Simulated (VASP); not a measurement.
# UO3 at 3 levels of theory: results, times and hardware

The system is a crystal of composition UO3. A run at the r²SCAN level (4 atoms, 8×8×6 k mesh) finished in 23 min in VASP, with 1 MPI rank on an Intel Xeon Platinum 8488C (Sapphire Rapids).

Cell: 4 atoms, space group Cmmm, edges of 5.594, 5.594 and 4.165 Å, angles of 90°, 90° and 144.7°, 18.83 Å³ per atom. Single points with forces and stress, run with VASP 6.6.1. Settings: an 8×8×6 k mesh; no spin polarisation. Hardware for each run: 1 MPI rank on an Intel Xeon Platinum 8488C (Sapphire Rapids).

| Method | Basis | Gap (eV) | Pressure (GPa) | Largest force (eV/Å) | Wall time |
| --- | --- | --- | --- | --- | --- |
| PBE | PAW (O, U), 600 eV | 1.74 | −0.1 | 0.014 | 4.5 min |
| PBEsol | PAW (O, U), 600 eV | 1.75 | −3.7 | 0.382 | 3.3 min |
| r²SCAN | PAW (O, U), 800 eV | 1.94 | −2.5 | 0.222 | 23 min |

No ratio to PBE is drawn for r²SCAN, since the runs differ in settings. The time of r²SCAN includes a first step with PBE, which took 6.0 min. A busy host probably lengthened the runs of PBE and r²SCAN.

Each step of the r²SCAN run was launched with `mpirun -np 1 vasp_std > vasp.out`.

Each time is the wall time of a single run on a host shared with other jobs, which makes it rough. Gaps are read on the k mesh, which can miss the band edges. The results hold for the settings shown, and need not be converged.
